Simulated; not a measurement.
# What HF and r²SCAN cost for C2HLiO

C2HLiO (SMILES O=[C]1[Li-][CH+]1) has 5 atoms, and is taken here as neutral and with spin multiplicity 1. A run at the r²SCAN-D4/def2-SVP level (56 basis functions) finished in 2.6 s, on 1 thread of an AMD EPYC (Zen 3). Every run below took under ten seconds.

Neighbour distances: C–O 1.20 Å, C–C 1.26 Å, Li–C 1.94 to 2.10 Å, C–H 1.07 Å. Single points, computed with an electronic-structure code. Each run used 1 thread of an AMD EPYC (Zen 3).

| Method | Basis | Energy (hartree) | Wall time | Notes |
| --- | --- | --- | --- | --- |
| r²SCAN-D4 | def2-SVP (56 functions) | −159.32137 | 2.6 s | no search from other starts |
| HF | STO-3G (21 functions) | −156.46619 | 0.52 s |  |

No ratio is drawn from the two times, since the runs differ in settings.

The r²SCAN-D4/def2-SVP run was launched with `dft run input.yaml --threads 1 --pin off --max-ram 2610MiB --events-out events.jsonl --progress --plain --runs-dir runs`.

Times are wall-clock times, each measured once on a shared host, where other jobs can slow it. The program was a development build of December 2026, and later builds may differ in speed. Unless noted, its times include a search for a lower state from other starts. The results hold for the settings shown, and need not be converged.
